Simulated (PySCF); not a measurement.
# How long does CCSD(T) take for HfN3H7?

HfN3H7 has 11 atoms, and is taken here as neutral and with spin multiplicity 1. A run at the CCSD(T)/def2-TZVP level (175 basis functions) finished in 5.5 min in PySCF, on 2 threads of an Intel Xeon 6975P-C (Granite Rapids). Every run below took under ten minutes.

Neighbour distances: Hf–N 2.03 Å, Hf–H 1.88 Å, N–H 1.01 Å. Single points, run with PySCF 2.14.0. Settings: density fitting; core potential. Each run used 2 threads of an Intel Xeon 6975P-C (Granite Rapids).

| Method | Basis | Energy (hartree) | Correlation energy (hartree) | HOMO–LUMO gap (eV) | Dipole (D) | Wall time | Notes |
| --- | --- | --- | --- | --- | --- | --- | --- |
| PBE-D4 | def2-TZVPP (247 functions) | −216.49583 | – | 4.97 | 2.23 | 13 s |  |
| SVWN5 | def2-TZVPP (247 functions) | −215.17894 | – | 4.83 | 2.24 | 9.6 s |  |
| r²SCAN-D4 | def2-TZVPP (247 functions) | −216.60690 | – | 5.53 | 2.23 | 21 s |  |
| B3LYP-D4 | def2-TZVPP (247 functions) | −216.71611 | – | 6.77 | 2.16 | 10 s |  |
| PBE0-D4 | def2-TZVPP (247 functions) | −216.47113 | – | 7.25 | 2.16 | 9.0 s |  |
| ωB97M-V | def2-TZVPP (247 functions) | −216.52173 | – | 10.91 | 2.16 | 64 s |  |
| PBE-QIDH | def2-TZVPP (247 functions) | −216.36324 | – | – | – | 11 s | 3 frozen orbitals |
| MP2 | def2-TZVPP (247 functions) | −216.07844 | −0.98343 | – | – | 3.3 s | 3 frozen orbitals |
| CCSD(T) | def2-TZVP (175 functions) | −216.07729 | −0.99175 | – | – | 5.5 min | 3 frozen orbitals |

At the same numerical settings on the same kind of machine, ωB97M-V/def2-TZVPP took about 4.8 times as long as PBE-D4/def2-TZVPP, PBE-QIDH/def2-TZVPP about 0.84 times and MP2/def2-TZVPP about 0.25 times. A ratio under one can come from fewer iterations or a quieter host. No ratio to PBE-D4/def2-TZVPP is drawn for CCSD(T)/def2-TZVP, since the runs differ in settings.

The CCSD(T)/def2-TZVP run was launched with `python input.py`.

Each time is the wall time of a single run on a host shared with other jobs, which makes it rough. The results hold for the settings shown, and need not be converged.
